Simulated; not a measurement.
# How long does CCSD(T) take for C2H6B?

C2H6B (SMILES B[CH+]C) has 9 atoms, and is taken here with a charge of +1 and with spin multiplicity 1. A run at the CCSD(T)/def2-TZVPP level (177 basis functions) needed 22 s, on 2 threads of an Arm Neoverse V2. Every run below took under a minute.

Neighbour distances: C–C 1.44 Å, B–C 1.50 Å, C–H 1.09 to 1.11 Å, B–H 1.20 Å. Single points, computed with an electronic-structure code. Settings: def2-TZVPP (177 functions). Each one ran with 2 threads of an Arm Neoverse V2.

| Method | Energy (hartree) | Correlation energy (hartree) | HOMO–LUMO gap (eV) | Wall time | Notes |
| --- | --- | --- | --- | --- | --- |
| PBE-D4 | −104.18180 | – | – | 1.3 s |  |
| r²SCAN-D4 | −104.27011 | – | – | 2.8 s |  |
| B3LYP-D4 | −104.36052 | – | – | 1.9 s |  |
| PBE0-D4 | −104.20147 | – | 6.62 | 1.9 s |  |
| ωB97M-V | −104.27096 | – | – | 5.5 s |  |
| CCSD(T) | −104.08220 | −0.46260 | – | 22 s | 3 frozen orbitals |

At the same numerical settings on the same kind of machine, r²SCAN-D4 took about 2.2 times as long as PBE-D4, ωB97M-V about 4.2 times and CCSD(T) about 17 times.

The CCSD(T) run was launched with `dft run in.yaml --threads 2 --pin off --events-out ev --progress --plain --max-ram 4352MiB`.

Times are wall-clock times, each measured once on a host shared with other jobs, which makes it rough. The program was a development build of December 2026, and later builds may differ in speed. Unless noted, its times include a search for a lower state from other starts. Results belong to these settings; their convergence is not shown here.
